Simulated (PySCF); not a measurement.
# What CAM-B3LYP and B3LYP cost for C3H12ErNO3

C3H12ErNO3 has 20 atoms, and is taken here as neutral and with spin multiplicity 1. A run at the B3LYP level (191 basis functions) took 19 s in PySCF, on 4 threads of an Arm Neoverse V1, building on an earlier run. Every run below took under a minute.

Neighbour distances include: Er–O 2.05 Å, Er–N 2.49 Å, C–O 1.37 Å, N–H 1.02 Å. Single points with forces, computed with PySCF 2.14.0. Settings: Er lcecp-1-SVP with ECP57, O def2-SVP, C def2-SVP, H def2-SVP, N def2-SVP (191 functions); density fitting; 11 f electrons in the core, outside the multiplicity; started from an earlier run. Hardware for each run: 4 threads of an Arm Neoverse V1.

| Method | Energy (hartree) | HOMO–LUMO gap (eV) | Dipole (D) | Wall time |
| --- | --- | --- | --- | --- |
| B3LYP | −440.13011 | 5.58 | 4.82 | 19 s |
| CAM-B3LYP | −439.90557 | 8.24 | 4.84 | 23 s |

No cost ratio is given, because of a start from an earlier run.

The B3LYP run was launched with `OMP_NUM_THREADS=4 python run.py`.

Times are wall-clock times, each measured once on a shared host, where other jobs can slow it. Results belong to these settings; their convergence is not shown here.
